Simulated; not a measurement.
# BSi2NH6F2 at 2 levels of theory: results, times and hardware

BSi2NH6F2 (SMILES BN([SiH2]F)[SiH2]F) has 12 atoms, and is taken here as neutral and with spin multiplicity 1. A run at the r²SCAN-D4/def2-SVP level (122 basis functions) took 1.4 s, on 2 threads of an Intel Xeon 6975P-C (Granite Rapids). Every run below took under ten seconds.

Neighbour distances include: Si–F 1.60 to 1.61 Å, Si–N 1.75 Å, B–N 1.41 Å, Si–H 1.45 Å. Single points, run with an electronic-structure code. Each run used 2 threads of an Intel Xeon 6975P-C (Granite Rapids).
- r²SCAN-D4 (def2-SVP, 122 functions; no search from other starts): 1.4 s; energy −861.47143 hartree, HOMO–LUMO gap 6.48 eV
- HF (STO-3G, 44 functions): 0.26 s; energy −849.02154 hartree

No ratio is drawn from the two times, since the runs differ in settings.

The r²SCAN-D4/def2-SVP run was launched with `dft run input.yaml --threads 2 --pin off --max-ram 5220MiB --events-out events.jsonl --progress --plain --runs-dir runs`.

Times are wall-clock times, each measured once on a host shared with other jobs, which makes it rough. The program was a development build of December 2026, and later builds may differ in speed. Unless noted, its times include a search for a lower state from other starts. The results hold for the settings shown, and need not be converged.
